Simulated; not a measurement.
# Timings for La36CO53: PBE, HSE06 and more

The system is a supercell of composition La36CO53. A run at the HSE06 level (90 atoms, 1×1×1 k mesh) took 38 min, on 8 threads of an Intel Xeon at 2.5 GHz (Skylake/Cascade Lake), building on an earlier run.

Cell: 90 atoms, edges of 11.822, 11.822 and 12.376 Å, angles of 90°, 90° and 120°, 16.64 Å³ per atom. Single points with forces, run with an electronic-structure code. Settings: spin-polarised; total moment held. Each run used 8 threads of an Intel Xeon at 2.5 GHz (Skylake/Cascade Lake).

| Method | Basis | k mesh | Gap (eV) | Largest force (eV/Å) | Net moment (μB) | Wall time | Notes |
| --- | --- | --- | --- | --- | --- | --- | --- |
| PBE | PAW (an earlier set), 420 eV | 2×2×2 shifted | 0.52 | 0.031 | 2.00 | 10 min | started from an earlier run; also populations, field gradients and analysis of states |
| r²SCAN | PAW (an earlier set), 500 eV | 1×1×1 | 0.97 | 0.075 | 2.00 | 2.6 min |  |
| HSE06 | PAW (an earlier set), 420 eV | 1×1×1 | 1.80 | 0.227 | 2.00 | 38 min | started from an earlier run; also populations, field gradients and analysis of states |

No ratio to PBE is drawn for r²SCAN or HSE06, since the runs differ in settings.

The HSE06 run was launched with `dft run input.yaml --threads 8 --pin off --max-ram 19783MiB --backend cpu --events-out ev --progress --plain --runs-dir out`.

Times are wall-clock times, each measured once on a host shared with other jobs, which makes it rough. The times of the program are those of a development build of December 2026. With spin, its times can include a search for a lower state. Gaps lie between the cell's highest filled and lowest empty level on the k mesh. The results hold for the settings shown, and need not be converged.
